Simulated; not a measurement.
# CoNH at 10 levels of theory: results, times and hardware

CoNH has 3 atoms, and is taken here as neutral and with spin multiplicity 4, which need not be its ground state. A run at the B2PLYP/def2-QZVPP level (187 basis functions) took 20 s, on one NVIDIA H100 GPU and 2 threads of an AMD EPYC 7R13 (Zen 3).

Neighbour distances: Co–N 1.79 Å, N–H 1.03 Å. Single points, computed with an electronic-structure code. Settings: unrestricted.

| Method | Basis | Energy (hartree) | Correlation energy (hartree) | Wall time | Hardware | Notes |
| --- | --- | --- | --- | --- | --- | --- |
| BLYP | def2-QZVPP (187 functions) | −1438.19132 | – | 6.5 s | 1 × NVIDIA H100 + 2 threads, AMD EPYC 7R13 (Zen 3) |  |
| PBE | def2-QZVPP (187 functions) | −1437.81689 | – | 6.0 s | 1 × NVIDIA H100 + 2 threads, AMD EPYC 7R13 (Zen 3) |  |
| B97M-V | def2-QZVPP (187 functions) | −1437.79047 | – | 7.5 s | 1 × NVIDIA H100 + 2 threads, AMD EPYC 7R13 (Zen 3) |  |
| r²SCAN | def2-QZVPP (187 functions) | −1438.06120 | – | 5.5 s | 1 × NVIDIA H100 + 2 threads, AMD EPYC 7R13 (Zen 3) |  |
| HF | def2-QZVPP (187 functions) | −1436.41523 | – | 3.1 min | 1 thread, AMD EPYC 7R13 (Zen 3) |  |
| B3LYP | def2-QZVPP (187 functions) | −1438.14275 | – | 2.4 s | 1 × NVIDIA H100 + 2 threads, AMD EPYC 7R13 (Zen 3) |  |
| PBE0 | def2-QZVPP (187 functions) | −1437.79631 | – | 2.7 s | 1 × NVIDIA H100 + 2 threads, AMD EPYC 7R13 (Zen 3) |  |
| ωB97M-V | def2-QZVPP (187 functions) | −1437.98918 | – | 7.0 s | 1 × NVIDIA H100 + 2 threads, AMD EPYC 7R13 (Zen 3) |  |
| B2PLYP | def2-QZVPP (187 functions) | −1437.76349 | – | 20 s | 1 × NVIDIA H100 + 2 threads, AMD EPYC 7R13 (Zen 3) | 10 frozen orbitals |
| RPA@PBE | def2-SVP (50 functions) | −1436.61267 | −0.66782 | 17 s | 1 thread, Arm Neoverse V1 | 10 frozen orbitals |

No ratio to PBE/def2-QZVPP is drawn for the higher levels, because of different hardware or settings or searches for a lower state. ⟨S²⟩ of the unrestricted determinant reaches 4.74, against 3.75 for a pure spin state.

The B2PLYP/def2-QZVPP run was launched with `dft run in.yaml --threads 2 --pin off --events-out ev --progress --plain --max-ram 15360MiB --backend cuda --devices 0, --max-vram 18GiB`.

Each time is the wall time of a single run on a shared host, where other jobs can slow it. Other jobs may have used the GPU too. The times of the program are those of a development build of December 2026. Unless noted, its times include a search for a lower state from other starts. Results belong to these settings; their convergence is not shown here.
